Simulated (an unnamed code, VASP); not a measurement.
# The cost of calculations on ZrCl4

The system is a periodic cell of composition ZrCl4. A run at the r²SCAN level (40 atoms, 3×3×3 k mesh) needed 99 s in the unnamed code, on 1 thread of an Intel Xeon 6975P-C (Granite Rapids).

Cell: 40 atoms, space group Pa-3, edges of 10.320 Å, angles of 90°, 27.48 Å³ per atom. Single points with forces, stress, populations and field gradients, computed with the unnamed code. Settings: a 3×3×3 k mesh; no spin polarisation. Each one ran with 1 thread of an Intel Xeon 6975P-C (Granite Rapids).

| Method | Basis | Gap (eV) | Pressure (GPa) | Largest force (eV/Å) | Wall time |
| --- | --- | --- | --- | --- | --- |
| PBE | PAW, 420 eV | 4.24 | 3.2 | 0.007 | 43 s |
| r²SCAN | PAW, 500 eV | 4.68 | 2.2 | 0.013 | 99 s |

No cost ratio is given, since the runs differ in settings.

The cell is the same as above. Single point with forces, stress and field gradients, computed with VASP 6.6.1. Settings: plane waves to 440 eV with PAW (Cl, Zr_sv); a 3×3×3 k mesh; no spin polarisation. r²SCAN result: gap 4.69 eV, pressure 2.0 GPa, largest force 0.024 eV/Å.

The r²SCAN (unnamed code) run was launched with `dft run input.yaml --threads 1 --pin off --max-ram 3072MiB --backend cpu --events-out ev --progress --plain --runs-dir out`.

Times are wall-clock times, each measured once on a shared host, where other jobs can slow it. The times of the unnamed code are those of a development build of December 2026. Gaps are read on the k mesh, which can miss the band edges. The results hold for the settings shown, and need not be converged.
